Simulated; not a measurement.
# The cost of calculations on C2H6BNOS

C2H6BNOS (SMILES CSC1(N)BO1) has 12 atoms, and is taken here as neutral and with spin multiplicity 1. A geometry optimisation at the PBE0/6-31G level (70 basis functions) finished in 2.9 min, on 1 thread of an Arm Neoverse N1. Every run below took under five minutes.

Neighbour distances at the start include: C–S 1.81 to 1.89 Å, C–O 1.37 Å, C–N 1.44 Å, B–O 1.51 Å. Geometry optimisations, computed with an electronic-structure code.

| Method | Basis | Energy (hartree) | Dipole (D) | Wall time | Hardware |
| --- | --- | --- | --- | --- | --- |
| PBE-D4 | def2-SVP (118 functions) | −632.13035 | 3.68 | 81 s | 4 threads, Arm Neoverse V2 |
| PBE0 | 6-31G (70 functions) | −632.29223 | 6.75 | 2.9 min | 1 thread, Arm Neoverse N1 |

No ratio is drawn from the two times, since the runs differ in hardware and settings.

The PBE0/6-31G run was launched with `dft run input.yaml --threads 1 --pin off --max-ram 2048MiB --backend cpu --events-out ev --progress --plain --runs-dir out`.

Each time is the wall time of a single run on a host shared with other jobs, which makes it rough. The times of the program are those of a development build of December 2026. Unless noted, its times include a search for a lower state from other starts. Results belong to these settings; their convergence is not shown here.
